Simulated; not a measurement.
# C6H6OSi: results and run times by method

C6H6OSi (SMILES C#CC1=C[SiH2]C(O)=C1) has 14 atoms, and is taken here as neutral and with spin multiplicity 1. A run at the r²SCAN-D4/def2-SVP level (146 basis functions) took 4.8 s, on 2 threads of an Arm Neoverse V1.

Neighbour distances include: Si–C 1.87 to 1.91 Å, C–O 1.36 Å, C–C 1.20 to 1.46 Å, Si–H 1.46 to 1.47 Å. Single points, run with an electronic-structure code. Each one ran with 2 threads of an Arm Neoverse V1.

| Method | Basis | Energy (hartree) | HOMO–LUMO gap (eV) | Wall time | Notes |
| --- | --- | --- | --- | --- | --- |
| r²SCAN-D4 | def2-SVP (146 functions) | −596.32856 | 2.77 | 4.8 s | no search from other starts |
| HF | STO-3G (50 functions) | −587.22380 | – | 0.36 s |  |

No cost ratio is given, since the runs differ in settings.

The r²SCAN-D4/def2-SVP run was launched with `dft run input.yaml --threads 2 --pin off --max-ram 5220MiB --events-out events.jsonl --progress --plain --runs-dir runs`.

Each time is the wall time of a single run on a shared host, where other jobs can slow it. The times of the program are those of a development build of December 2026. Unless noted, its times include a search for a lower state from other starts. Results belong to these settings; their convergence is not shown here.
